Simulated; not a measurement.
# What BLYP and B3LYP cost for BH4SOCl

BH4SOCl has 8 atoms, and is taken here as neutral and with spin multiplicity 1. A geometry optimisation at the B3LYP-D4/6-31G* level (76 basis functions) took 1.7 min, on 1 thread of an Arm Neoverse V1.

Neighbour distances at the start include: B–Cl 1.77 Å, B–O 1.38 Å, S–H 1.35 to 1.38 Å, O–H 0.97 Å. No bond of normal length joins BH2OCl and H2S, which come within 2.22 Å. Geometry optimisation, computed with an electronic-structure code. Settings: 6-31G* (76 functions). B3LYP-D4 took 1.7 min on 1 thread of an Arm Neoverse V1. Result: energy −960.95496 hartree, dipole 1.59 D.

Neighbour distances at the start include: B–Cl 1.78 Å, B–O 1.39 Å, S–H 1.36 to 1.38 Å, O–H 0.98 Å. No bond of normal length joins BH2OCl and H2S, which come within 2.22 Å. Geometry optimisation, run with an electronic-structure code. Settings: 6-31G* (76 functions). BLYP took 74 s on 1 thread of an Arm Neoverse V2. Result: energy −960.86591 hartree, dipole 2.60 D.

The B3LYP-D4 run was launched with `dft run input.yaml --threads 1 --pin off --max-ram 2048MiB --backend cpu --events-out ev --progress --plain --runs-dir out`.

Times are wall-clock times, each measured once on a shared host, where other jobs can slow it. The program was a development build of December 2026, and later builds may differ in speed. Unless noted, its times include a search for a lower state from other starts. The results hold for the settings shown, and need not be converged.
